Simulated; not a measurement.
# How long does CCSD(T) take for C2HBF?

C2HBF has 5 atoms, and is taken here as neutral and with spin multiplicity 2. A run at the CCSD(T)/def2-TZVPP level (138 basis functions) finished in 22 s, on 2 threads of an Intel Xeon Platinum 8259CL (Cascade Lake). Every run below took under a minute.

Neighbour distances: B–F 1.30 Å, C–C 1.33 Å, B–C 1.48 to 1.50 Å, C–H 1.08 Å. Single points, computed with an electronic-structure code. Settings: def2-TZVPP (138 functions); unrestricted. Hardware for each run: 2 threads of an Intel Xeon Platinum 8259CL (Cascade Lake).

| Method | Energy (hartree) | Correlation energy (hartree) | Wall time | Notes |
| --- | --- | --- | --- | --- |
| PBE-D4 | −201.27553 | – | 1.7 s |  |
| r²SCAN-D4 | −201.40570 | – | 3.4 s |  |
| B3LYP-D4 | −201.51571 | – | 2.9 s |  |
| PBE0-D4 | −201.28322 | – | 2.8 s |  |
| ωB97M-V | −201.44506 | – | 7.0 s |  |
| CCSD(T) | −201.11326 | −0.65426 | 22 s | 4 frozen orbitals |

No ratio to PBE-D4 is drawn for the higher levels, because of different settings or searches for a lower state.

The CCSD(T) run was launched with `dft run in.yaml --threads 2 --pin off --events-out ev --progress --plain --max-ram 4352MiB`.

Each time is the wall time of a single run on a shared host, where other jobs can slow it. The program was a development build of December 2026, and later builds may differ in speed. Unless noted, its times include a search for a lower state from other starts. The results hold for the settings shown, and need not be converged.
